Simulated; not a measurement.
GaGeSiH4Cl at 2 levels of theory: results, times and hardware

GaGeSiH4Cl has 8 atoms, and is taken here as neutral and with spin multiplicity 1. A run at the r²SCAN-D4/def2-SVP level (120 basis functions) finished in 3.0 s, on 2 threads of an Intel Xeon Platinum 8259CL (Cascade Lake). Every run below took under ten seconds.

Neighbour distances: Ge–Cl 2.08 Å, Ga–Si 2.90 Å, Si–H 1.51 Å. No bond of normal length joins GeCl, GaSiH2, H and H, which come within 2.18 Å. Single points, computed with an electronic-structure code. Each run used 2 threads of an Intel Xeon Platinum 8259CL (Cascade Lake).

Method     Basis                     Energy (hartree)  HOMO–LUMO gap (eV)  Wall time  Notes
r²SCAN-D4  def2-SVP (120 functions)  −4753.03193       2.20                3.0 s      no search from other starts
HF         STO-3G (58 functions)     −4694.82312       –                   6.3 s

No ratio is drawn from the two times, since the runs differ in settings.

The r²SCAN-D4/def2-SVP run was launched with:
    dft run input.yaml --threads 2 --pin off --max-ram 4350MiB --events-out events.jsonl --progress --plain --runs-dir runs

Times are wall-clock times, each measured once on a shared host, where other jobs can slow it. The times of the program are those of a development build of December 2026. Unless noted, its times include a search for a lower state from other starts. The results hold for the settings shown, and need not be converged.
